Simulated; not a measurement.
# The cost of calculations on C4H6Mg

C4H6Mg (SMILES [MgH][C]1=CCC1) has 11 atoms, and is taken here as neutral and with spin multiplicity 1. A run at the r²SCAN-D4/def2-SVP level (104 basis functions) finished in 1.6 s, on 2 threads of an Intel Xeon at 2.7 GHz.

Neighbour distances: Mg–C 2.07 Å, C–C 1.34 to 1.55 Å, Mg–H 1.66 Å, C–H 1.09 Å. Single points, computed with an electronic-structure code. Each one ran with 2 threads of an Intel Xeon at 2.7 GHz.

| Method | Basis | Energy (hartree) | Wall time | Notes |
| --- | --- | --- | --- | --- |
| r²SCAN-D4 | def2-SVP (104 functions) | −355.70684 | 1.6 s | no search from other starts |
| HF | STO-3G (35 functions) | −350.13231 | 0.19 s |  |

No cost ratio is given, since the runs differ in settings.

The r²SCAN-D4/def2-SVP run was launched with `dft run input.yaml --threads 2 --pin off --max-ram 4350MiB --events-out events.jsonl --progress --plain --runs-dir runs`.

Times are wall-clock times, each measured once on a shared host, where other jobs can slow it. The times of the program are those of a development build of December 2026. Unless noted, its times include a search for a lower state from other starts. The results hold for the settings shown, and need not be converged.
